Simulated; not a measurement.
# What PBE and r²SCAN cost for PbClF

The system is a crystal of composition PbClF. A run at the r²SCAN level (6 atoms, 6×6×4 k mesh) took 9.9 s, on 1 thread of an Intel Xeon Platinum 8488C (Sapphire Rapids), building on an earlier run. Every run below took under a minute.

Cell: 6 atoms, space group P6_3/mmc, edges of 4.263, 4.263 and 8.398 Å, angles of 90°, 90° and 120°, 22.02 Å³ per atom. Single points with analysis of states, run with an electronic-structure code. Settings: a 6×6×4 k mesh; no spin polarisation; started from an earlier run. Each one ran with 1 thread of an Intel Xeon Platinum 8488C (Sapphire Rapids).

| Method | Basis | Gap (eV) | Wall time |
| --- | --- | --- | --- |
| PBE | PAW, 420 eV | 3.53 | 5.6 s |
| r²SCAN | PAW, 500 eV | 3.93 | 9.9 s |

No cost ratio is given, since the runs differ in settings.

The r²SCAN run was launched with `dft run input.yaml --threads 1 --pin off --max-ram 2560MiB --backend cpu --events-out ev --progress --plain --runs-dir out`.

Times are wall-clock times, each measured once on a shared host, where other jobs can slow it. The program was a development build of December 2026, and later builds may differ in speed. Gaps are read on the k mesh, which can miss the band edges. Results belong to these settings; their convergence is not shown here.
